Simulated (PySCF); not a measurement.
# How long does PBE0 take for C6H5NO2?

C6H5NO2 (SMILES CC1=COC(=O)C1C#N) has 14 atoms, and is taken here as neutral and with spin multiplicity 1. An NMR calculation at the PBE0/pcSseg-1 level (178 basis functions) took 33 s in PySCF, on 1 thread of an Arm Neoverse V1.

Neighbour distances: C–O 1.19 to 1.38 Å, C–N 1.14 Å, C–C 1.33 to 1.54 Å, C–H 1.07 to 1.10 Å. NMR calculations, run with PySCF 2.14.0 (with in-house routines). Settings: pcSseg-1 (178 functions); density fitting. Each one ran with 1 thread of an Arm Neoverse V1.

| Method | Mean C shielding (ppm) | Mean H shielding (ppm) | HOMO–LUMO gap (eV) | Wall time | Notes |
| --- | --- | --- | --- | --- | --- |
| PBE | 81.2 | 28.36 | 4.29 | 38 s |  |
| PBE0 | 84.2 | 28.42 | 6.51 | 33 s | also field gradients |

No cost ratio is given, since the runs differ in settings.

Each time is the wall time of a single run on a shared host, where other jobs can slow it. The results hold for the settings shown, and need not be converged.
